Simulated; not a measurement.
# Timings for Sr3O3: PBE, CCSD(T) and more

Sr3O3 has 6 atoms, and is taken here as neutral and with spin multiplicity 1. A run at the CCSD(T)/def2-SVP level (111 basis functions) finished in 27 s, on 4 threads of an Arm Neoverse V2, building on an earlier run. Every run below took under a minute.

Neighbour distances: Sr–Sr 3.77 to 4.41 Å, Sr–O 2.33 to 2.59 Å, O–O 1.42 to 1.44 Å. Single points, run with an electronic-structure code. Settings: no search from other starts; core potential; started from an earlier run. Each one ran with 4 threads of an Arm Neoverse V2.
- BLYP-D4 (def2-TZVP, 192 functions): 2.6 s; energy −317.74536 hartree, HOMO–LUMO gap 0.23 eV
- PBE-D4 (def2-TZVP, 192 functions; also forces): 2.8 s; energy −317.63410 hartree, HOMO–LUMO gap 0.26 eV, dipole 0.74 D
- B97M-V (def2-TZVP, 192 functions): 12 s; energy −317.83778 hartree, HOMO–LUMO gap 0.26 eV
- r²SCAN-D4 (def2-TZVP, 192 functions): 5.5 s; energy −317.77161 hartree, HOMO–LUMO gap 0.38 eV
- PBE0-D4 (def2-TZVP, 192 functions): 4.3 s; energy −317.58137 hartree, HOMO–LUMO gap 1.05 eV
- CCSD(T) (def2-SVP, 111 functions; 3 frozen orbitals): 27 s; energy −316.24619 hartree, correlation energy −0.88940 hartree

No ratio to PBE-D4/def2-TZVP is drawn for the higher levels, since the runs differ in settings.

The CCSD(T)/def2-SVP run was launched with `dft run in.yaml --threads 4 --pin off --events-out ev --progress --plain --max-ram 3916MiB`.

Each time is the wall time of a single run on a shared host, where other jobs can slow it. The times of the program are those of a development build of December 2026. Results belong to these settings; their convergence is not shown here.
